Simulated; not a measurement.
# The cost of calculations on ScNbNi2Sn2

The system is a crystal of composition ScNbNi2Sn2. A run at the HSE06 level (6 atoms, 4×4×4 k mesh) took 5.3 min, on 4 threads of an Arm Neoverse N1.

Cell: 6 atoms, space group R3m, edges of 7.397 Å, angles of 33.4°, 18.24 Å³ per atom. Single points with forces, stress and bands on a path, run with an electronic-structure code. Settings: no spin polarisation. Hardware for each run: 4 threads of an Arm Neoverse N1.

| Method | Basis | k mesh | Gap (eV) | Pressure (GPa) | Largest force (eV/Å) | Wall time | Notes |
| --- | --- | --- | --- | --- | --- | --- | --- |
| PBE | PAW, 420 eV | 8×8×8 | 0.45 | 2.6 | 0.126 | 30 s |  |
| r²SCAN | PAW, 500 eV | 8×8×8 | 0.54 | 0.0 | 0.002 | 63 s |  |
| HSE06 | PAW, 420 eV | 4×4×4 | 0.65 | −1.1 | 0.197 | 5.3 min | also fields on a grid |
| PBE0 | PAW, 420 eV | 4×4×4 | 1.28 | −1.3 | 0.198 | 4.9 min |  |
| r²SCANh | PAW, 500 eV | 4×4×4 | 0.87 | −1.1 | 0.092 | 6.6 min |  |

No ratio to PBE is drawn for the higher levels, since the runs differ in settings.

Starting cell: 6 atoms, space group R3m, edges of 7.448 Å, angles of 33.4°, 18.61 Å³ per atom. Relaxations of cell and atoms, computed with an electronic-structure code. Settings: a 6×6×6 k mesh; no spin polarisation. Each one ran with 4 threads of an Arm Neoverse N1.

| Method | Basis | Relaxed volume (Å³/atom) | Gap (eV) | Wall time |
| --- | --- | --- | --- | --- |
| PBEsol | PAW, 420 eV | 17.87 | 0.44 | 46 s |
| r²SCAN | PAW, 500 eV | 18.24 | 0.54 | 2.9 min |

No cost ratio is given, since the runs differ in settings.

The HSE06 run was launched with `dft run input.yaml --threads 4 --pin off --max-ram 5529MiB --backend cpu --events-out ev --progress --plain --runs-dir out`.

Each time is the wall time of a single run on a host shared with other jobs, which makes it rough. The program was a development build of December 2026, and later builds may differ in speed. Gaps are read on the k mesh, which can miss the band edges. The results hold for the settings shown, and need not be converged.
